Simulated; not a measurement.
What PBE and CCSD(T) cost for Al2H2Cl2

Al2H2Cl2 has 6 atoms, and is taken here as neutral and with spin multiplicity 1. A run at the CCSD(T)/def2-TZVPP level (196 basis functions) finished in 50 s, on 2 threads of an Intel Xeon Platinum 8259CL (Cascade Lake). Every run below took under a minute.

Neighbour distances: Al–Cl 2.19 Å, Al–Al 2.69 Å, Cl–H 1.31 Å, Al–H 1.80 Å. No bond of normal length joins Al2HCl and HCl, which come within 2.24 Å. Single points, run with an electronic-structure code. Settings: def2-TZVPP (196 functions). Each one ran with 2 threads of an Intel Xeon Platinum 8259CL (Cascade Lake).

Method     Energy (hartree)  Correlation energy (hartree)  HOMO–LUMO gap (eV)  Wall time  Notes
PBE-D4     −1405.89228       –                             –                   2.9 s
r²SCAN-D4  −1406.41055       –                             –                   5.5 s
B3LYP-D4   −1406.61855       –                             –                   5.5 s
PBE0-D4    −1406.00412       –                             3.79                6.0 s
ωB97M-V    −1406.45251       –                             –                   13 s
CCSD(T)    −1404.67578       −0.62344                      –                   50 s       20 frozen orbitals

With matching settings and hardware, r²SCAN-D4 took about 1.9 times as long as PBE-D4, ωB97M-V about 4.5 times and CCSD(T) about 17 times.

The CCSD(T) run was launched with:
    dft run in.yaml --threads 2 --pin off --events-out ev --progress --plain --max-ram 4352MiB

Each time is the wall time of a single run on a shared host, where other jobs can slow it. The program was a development build of December 2026, and later builds may differ in speed. Unless noted, its times include a search for a lower state from other starts. Results belong to these settings; their convergence is not shown here.
